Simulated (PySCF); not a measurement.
# How long does PBE0 take for C4H6NO?

C4H6NO (SMILES C#CC(C)(N)[O-]) has 12 atoms, and is taken here with a charge of −1 and with spin multiplicity 1. An NMR calculation at the PBE0/pcSseg-1 level (132 basis functions) finished in 8.7 s in PySCF, on 1 thread of an Arm Neoverse V1.

Neighbour distances include: C–O 1.31 Å, C–N 1.51 Å, C–C 1.22 to 1.56 Å, N–H 1.02 Å. NMR calculation, computed with PySCF 2.14.0 (with in-house routines). Settings: pcSseg-1 (132 functions); density fitting. PBE0 took 8.7 s on 1 thread of an Arm Neoverse V1. Result: mean C shielding 111.2 ppm, mean H shielding 30.61 ppm, HOMO–LUMO gap 5.93 eV.

The geometry is the same as above. Single point, run with PySCF 2.14.0 (with in-house routines). Settings: ma-def2-TZVP (246 functions); density fitting. ωB97X-D3(BJ) took 13 s on 1 thread of an Arm Neoverse V1. Result: energy −286.16652 hartree, HOMO–LUMO gap 6.77 eV.

Each time is the wall time of a single run on a shared host, where other jobs can slow it. The results hold for the settings shown, and need not be converged.
